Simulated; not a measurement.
# The cost of calculations on SnSiNH7O

SnSiNH7O has 11 atoms, and is taken here with a charge of +1 and with spin multiplicity 2. A run at the B2GP-PLYP/ANO-RCC-VTZP level (260 basis functions) needed 2.0 min, on 4 threads of an Arm Neoverse V1.

Neighbour distances include: Sn–Si 2.56 Å, Sn–O 1.99 Å, Si–N 1.71 Å, Sn–H 1.71 Å. Single points, run with an electronic-structure code. Each one ran with 4 threads of an Arm Neoverse V1.
- RPBE-D4 (x2c-TZVPPall, 262 functions; restricted open-shell; also forces): 20 s; energy −6600.71122 hartree
- B3LYP-D3(BJ)-ATM (def2-mTZVPP, 146 functions; unrestricted; core potential): 14 s; energy −637.83494 hartree
- B2GP-PLYP (ANO-RCC-VTZP, 260 functions; 25 frozen orbitals; unrestricted; also forces): 2.0 min; energy −6599.55107 hartree

No ratio to RPBE-D4/x2c-TZVPPall is drawn for B3LYP-D3(BJ)-ATM/def2-mTZVPP or B2GP-PLYP/ANO-RCC-VTZP, since the runs differ in settings.

The B2GP-PLYP/ANO-RCC-VTZP run was launched with `dft run in.yaml --threads 4 --pin off --events-out ev --progress --plain --max-ram 10444MiB`.

Each time is the wall time of a single run on a shared host, where other jobs can slow it. The times of the program are those of a development build of December 2026. Unless noted, its times include a search for a lower state from other starts. Results belong to these settings; their convergence is not shown here.
